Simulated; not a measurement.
# EuNi5 at 3 levels of theory: results, times and hardware

The system is a crystal of composition EuNi5. A run at the r²SCAN+U level (6 atoms, 6×6×6 k mesh) took 17 min, on 1 thread of an AMD EPYC 7R43 (Zen 3), building on an earlier run.

Starting cell: 6 atoms, space group P6/mmm, edges of 4.989, 4.989 and 3.861 Å, angles of 90°, 90° and 120°, 13.87 Å³ per atom. Relaxations of cell and atoms, run with an electronic-structure code. Further output: populations. Settings: plane waves to 420 eV with PAW; a 9×9×8 k mesh; spin-polarised.

| Method | Relaxed volume (Å³/atom) | Gap (eV) | Net moment (μB) | Wall time | Hardware | Notes |
| --- | --- | --- | --- | --- | --- | --- |
| PBE | 14.07 | none | 4.57 | 26 s | 8 threads, Intel Xeon 6975P-C (Granite Rapids) | also fields on a grid |
| PBEsol | 13.33 | none | 4.59 | 43 s | 8 threads, Arm Neoverse V2 |  |

No ratio is drawn from the two times, since the runs differ in hardware and settings.

Another cell: 6 atoms, space group P6/mmm, edges of 4.984, 4.984 and 4.012 Å, angles of 90°, 90° and 120°, 14.39 Å³ per atom. Single point with forces, stress, DOS, Bader charges, populations and fields on a grid, computed with an electronic-structure code. Settings: plane waves to 500 eV with PAW; a 6×6×6 k mesh; spin-polarised; started from an earlier run. r²SCAN+U (U = 5.6 eV on Ni) took 17 min on 1 thread of an AMD EPYC 7R43 (Zen 3). Result: no gap, pressure 14.9 GPa, largest force 0.067 eV/Å, net moment 6.30 μB.

The r²SCAN+U run was launched with `dft run input.yaml --threads 1 --pin off --max-ram 2560MiB --backend cpu --events-out ev --progress --plain --runs-dir out`.

Each time is the wall time of a single run on a host shared with other jobs, which makes it rough. The program was a development build of December 2026, and later builds may differ in speed. Some runs may not have reached the lowest state. The results hold for the settings shown, and need not be converged.
